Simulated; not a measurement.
# How long does CCSD(T) take for GaGeH?

GaGeH has 3 atoms, and is taken here as neutral and with spin multiplicity 1. A run at the CCSD(T)/def2-QZVPP level (208 basis functions) finished in 30 s, on 1 thread of an Intel Xeon 6975P-C (Granite Rapids).

Neighbour distances: Ga–Ge 2.37 Å, Ga–H 1.58 Å. Single points, computed with an electronic-structure code. Settings: def2-QZVPP (208 functions). Each one ran with 1 thread of an Intel Xeon 6975P-C (Granite Rapids).

| Method | Energy (hartree) | Correlation energy (hartree) | Wall time | Notes |
| --- | --- | --- | --- | --- |
| BLYP | −4002.63678 | – | 24 s | unrestricted |
| PBE | −4001.89143 | – | 23 s | unrestricted |
| B97M-V | −4001.72029 | – | 58 s | unrestricted |
| r²SCAN | −4002.47019 | – | 50 s | unrestricted |
| HF | −3999.23574 | – | 41 s | unrestricted |
| B3LYP | −4002.59334 | – | 47 s | unrestricted |
| PBE0 | −4001.97262 | – | 34 s | unrestricted |
| ωB97M-V | −4002.26000 | – | 78 s | unrestricted |
| B2PLYP | −4001.65753 | – | 36 s | 28 frozen orbitals; unrestricted |
| CCSD(T) | −3999.39695 | −0.19449 | 30 s | 28 frozen orbitals |

No ratio to PBE is drawn for the higher levels, because of different settings or searches for a lower state. ⟨S²⟩ of the unrestricted determinant reaches 1.02, against 0.00 for a pure spin state.

The CCSD(T) run was launched with `dft run in.yaml --threads 1 --pin off --events-out ev --progress --plain --max-ram 2393MiB`.

Each time is the wall time of a single run on a shared host, where other jobs can slow it. The program was a development build of December 2026, and later builds may differ in speed. Unless noted, its times include a search for a lower state from other starts. The results hold for the settings shown, and need not be converged.
